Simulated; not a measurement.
# GdZnIn: results and run times by method

The system is a crystal of composition GdZnIn. A relaxation of cell and atoms at the r²SCAN level (6 atoms, 9×9×4 k mesh) took 77 s, on 8 threads of an Arm Neoverse V1. Every run below took under five minutes.

Starting cell: 6 atoms, space group P6_3/mmc, edges of 4.709, 4.709 and 7.233 Å, angles of 90°, 90° and 120°, 23.14 Å³ per atom. Relaxations of cell and atoms, run with an electronic-structure code. Further output: populations. Settings: a 9×9×4 k mesh; spin-polarised.
- PBE (plane waves to 420 eV with PAW): 28 s on 8 threads of an Arm Neoverse V2; relaxed volume 23.45 Å³/atom, no gap, net moment 14.74 μB
- PBEsol (plane waves to 420 eV with PAW): 17 s on 8 threads of an Intel Xeon 6975P-C (Granite Rapids); relaxed volume 22.18 Å³/atom, no gap, net moment 14.76 μB
- r²SCAN (plane waves to 500 eV with PAW): 77 s on 8 threads of an Arm Neoverse V1; relaxed volume 22.94 Å³/atom, no gap, net moment 15.11 μB

No ratio to PBE is drawn for r²SCAN, since the runs differ in hardware and settings.

The r²SCAN run was launched with `dft run input.yaml --threads 8 --pin off --max-ram 14336MiB --backend cpu --events-out ev --progress --plain --runs-dir out`.

Times are wall-clock times, each measured once on a shared host, where other jobs can slow it. The times of the program are those of a development build of December 2026. Some runs may not have reached the lowest state. Results belong to these settings; their convergence is not shown here.
